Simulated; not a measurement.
The cost of calculations on BSi3H9O

BSi3H9O (SMILES B[SiH]([SiH3])O[SiH3]) has 14 atoms, and is taken here as neutral and with spin multiplicity 1. A run at the CCSD(T)/def2-TZVPP level (314 basis functions) finished in 11 min, on 4 threads of an Intel Xeon Platinum 8375C (Ice Lake).

Neighbour distances include: Si–Si 2.36 Å, Si–O 1.63 to 1.65 Å, B–Si 1.99 Å, Si–H 1.48 to 1.49 Å. Single points, run with an electronic-structure code. Hardware for each run: 4 threads of an Intel Xeon Platinum 8375C (Ice Lake).

Method     Basis                       Energy (hartree)  Correlation energy (hartree)  HOMO–LUMO gap (eV)  Dipole (D)  Wall time  Notes
PBE-D4     def2-TZVPP (314 functions)  −973.47849        –                             2.99                0.18        4.1 s      also forces
r²SCAN-D4  def2-TZVPP (314 functions)  −973.92929        –                             3.53                0.15        6.0 s      also forces
PBE0-D4    def2-TZVPP (314 functions)  −973.58156        –                             5.05                –           5.5 s
ωB97M-V    def2-TZVPP (314 functions)  −973.94128        –                             8.99                0.21        15 s       also forces
ωB97X-V    def2-TZVPP (314 functions)  −973.90150        –                             9.45                –           12 s
B2PLYP     def2-TZVPP (314 functions)  −973.62113        –                             –                   –           8.5 s      17 frozen orbitals
MP2        def2-QZVPP (594 functions)  −972.50497        −0.75940                      –                   –           38 s       17 frozen orbitals
CCSD(T)    def2-TZVPP (314 functions)  −972.52234        −0.80955                      –                   –           11 min     17 frozen orbitals

On like hardware and at like settings, r²SCAN-D4/def2-TZVPP took about 1.5 times as long as PBE-D4/def2-TZVPP, and ωB97M-V/def2-TZVPP about 3.7 times. No ratio to PBE-D4/def2-TZVPP is drawn for the other higher levels, since the runs differ in settings.

The CCSD(T)/def2-TZVPP run was launched with:
    dft run in.yaml --threads 4 --pin off --events-out ev --progress --plain --max-ram 10444MiB

Times are wall-clock times, each measured once on a shared host, where other jobs can slow it. The times of the program are those of a development build of December 2026. Unless noted, its times include a search for a lower state from other starts. The results hold for the settings shown, and need not be converged.
